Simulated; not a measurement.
How long does CCSD(T) take for AlSiH2TeF?

AlSiH2TeF has 6 atoms, and is taken here as neutral and with spin multiplicity 1. A run at the CCSD(T)/def2-SVP level (86 basis functions) finished in 17 s, on 1 thread of an Intel Xeon at 2.5 GHz (Skylake/Cascade Lake). Every run below took under a minute.

Neighbour distances include: Si–Te 2.45 Å, Al–Te 2.58 Å, Al–Si 2.84 Å, Al–F 1.67 Å. Single points, run with an electronic-structure code. Settings: core potential. Each run used 1 thread of an Intel Xeon at 2.5 GHz (Skylake/Cascade Lake).

Method   Basis                       Energy (hartree)  Correlation energy (hartree)  HOMO–LUMO gap (eV)  Dipole (D)  Wall time  Notes
PBE0     def2-TZVPD (203 functions)  −900.83426        –                             3.94                2.40        27 s       also forces
MP2      def2-TZVPP (193 functions)  −899.51676        −0.90334                      –                   –           22 s       15 frozen orbitals
CCSD(T)  def2-SVP (86 functions)     −898.79221        −0.50584                      –                   –           17 s       15 frozen orbitals

No ratio to PBE0/def2-TZVPD is drawn for MP2/def2-TZVPP or CCSD(T)/def2-SVP, since the runs differ in settings.

The CCSD(T)/def2-SVP run was launched with:
    dft run input.yaml --threads 1 --pin off --max-ram 2610MiB --events-out events.jsonl --progress --plain --runs-dir runs

Times are wall-clock times, each measured once on a shared host, where other jobs can slow it. The times of the program are those of a development build of December 2026. Unless noted, its times include a search for a lower state from other starts. The results hold for the settings shown, and need not be converged.
